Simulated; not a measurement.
# What PBE and RPA@PBE cost for C28H30

C28H30 (SMILES C=CC=CC=CC=CC=CC=CC=CC=CC=CC=CC=CC=CC=CC=C) has 58 atoms, and is taken here as neutral and with spin multiplicity 1. A run at the RPA@PBE/def2-SVP level (542 basis functions) finished in 13 s, on one NVIDIA H100 GPU and 2 threads of an AMD EPYC 7R13 (Zen 3), building on an earlier run. Every run below took under a minute.

Neighbour distances: C–C 1.36 to 1.44 Å, C–H 1.10 to 1.11 Å. Single points, run with an electronic-structure code. Settings: no search from other starts. Each one ran with one NVIDIA H100 GPU and 2 threads of an AMD EPYC 7R13 (Zen 3).

| Method | Basis | Energy (hartree) | Correlation energy (hartree) | HOMO–LUMO gap (eV) | Wall time | Notes |
| --- | --- | --- | --- | --- | --- | --- |
| LDA | def2-TZVP (1048 functions) | −1075.16832 | – | 0.84 | 9.0 s | density fitting; started from an earlier run |
| PBE-D4 | def2-TZVP (1048 functions) | −1083.87376 | – | 0.85 | 9.0 s | density fitting; started from an earlier run |
| r²SCAN-D4 | def2-TZVP (1048 functions) | −1084.61975 | – | 0.92 | 11 s | density fitting; started from an earlier run |
| HF | 6-31G (312 functions) | −1077.15258 | – | 5.87 | 4.5 s |  |
| B3LYP-D4 | 6-31G (312 functions) | −1084.72716 | – | 1.60 | 6.0 s |  |
| BHLYP-D4 | def2-TZVP (1048 functions) | −1084.59045 | – | 2.99 | 10 s | density fitting; started from an earlier run |
| PBE0-D4 | def2-TZVP (1048 functions) | −1083.94795 | – | 1.79 | 9.0 s | density fitting; started from an earlier run; also forces |
| PBE-QIDH | def2-TZVP (1048 functions) | −1083.66292 | – | – | 50 s | 28 frozen orbitals; density fitting; started from an earlier run; also forces |
| MP2 | def2-SVP (542 functions) | −1080.47231 | −3.70695 | – | 19 s | 28 frozen orbitals; started from an earlier run |
| RPA@PBE | def2-SVP (542 functions) | −1082.47843 | −5.94788 | – | 13 s | 28 frozen orbitals; started from an earlier run |

No ratio to PBE-D4/def2-TZVP is drawn for the higher levels, because of different settings or a start from an earlier run.

The RPA@PBE/def2-SVP run was launched with `dft run in.yaml --threads 2 --pin off --events-out ev --progress --plain --max-ram 31744MiB --backend cuda --devices 0, --max-vram 18GiB`.

Times are wall-clock times, each measured once on a host shared with other jobs, which makes it rough. Other jobs may have used the GPU too. The times of the program are those of a development build of December 2026. The results hold for the settings shown, and need not be converged.
